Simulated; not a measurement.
# C2HGaS: results and run times by method

C2HGaS has 5 atoms, and is taken here as neutral and with spin multiplicity 3, which need not be its ground state. A run at the PBE0/def2-TZVPD level (183 basis functions) needed 3.9 min, on 1 thread of an Intel Xeon Platinum 8259CL (Cascade Lake).

Neighbour distances include: Ga–S 2.52 Å, Ga–C 2.32 Å, C–S 1.66 Å, C–C 1.24 Å. Single point, run with an electronic-structure code. Settings: def2-TZVPD (183 functions); unrestricted. PBE0 took 3.9 min on 1 thread of an Intel Xeon Platinum 8259CL (Cascade Lake). Result: energy −2399.25049 hartree.

Another geometry was used too. Neighbour distances include: Ga–S 2.45 Å, Ga–C 2.47 Å, C–S 1.67 Å, C–C 1.23 Å. Single point, computed with an electronic-structure code. Settings: def2-SVP (83 functions); unrestricted; no search from other starts. r²SCAN-D4 took 8.7 s on 1 thread of an Intel Xeon Platinum 8259CL (Cascade Lake). Result: energy −2399.18608 hartree.

The PBE0/def2-TZVPD run was launched with `dft run input.yaml --threads 1 --pin off --max-ram 2610MiB --events-out events.jsonl --progress --plain --runs-dir runs`.

Times are wall-clock times, each measured once on a host shared with other jobs, which makes it rough. The times of the program are those of a development build of December 2026. Unless noted, its times include a search for a lower state from other starts. Results belong to these settings; their convergence is not shown here.
